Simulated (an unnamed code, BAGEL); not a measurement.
C2H2O2S: results and run times by method

C2H2O2S (SMILES O=C1SC1O) has 7 atoms, and is taken here as neutral and with spin multiplicity 3, which need not be its ground state. A run at the CAM-B3LYP-D3(BJ)/6-31G* level (78 basis functions) needed 6.5 s in the unnamed code, on 2 threads of an Arm Neoverse V1. Every run below took under ten seconds.

Neighbour distances include: C–S 1.74 to 1.90 Å, C–O 1.19 to 1.36 Å, C–C 1.46 Å, O–H 0.96 Å. Single point, run with BAGEL 1.2.2. Settings: 6-31G* (78 functions); unrestricted; density fitting with qzvpp-jkfit. HF took 4.5 s on 1 thread of an Arm Neoverse V2. Result: energy −623.94936 hartree, dipole 0.96 D.

Another geometry was used too. Neighbour distances include: C–S 1.83 to 2.00 Å, C–O 1.25 to 1.43 Å, C–C 1.53 Å, O–H 1.01 Å. The geometry need not be a minimum. Single point, run with the unnamed code. Settings: 6-31G* (78 functions); unrestricted. CAM-B3LYP-D3(BJ) took 6.5 s on 2 threads of an Arm Neoverse V1. Result: energy −625.75975 hartree.

The CAM-B3LYP-D3(BJ) run was launched with:
    dft run in.yaml --threads 2 --pin off --events-out ev --progress --plain --max-ram 4352MiB

Each time is the wall time of a single run on a host shared with other jobs, which makes it rough. The unnamed code was a development build of December 2026, and later builds may differ in speed. Unless noted, its times include a search for a lower state from other starts. The results hold for the settings shown, and need not be converged.
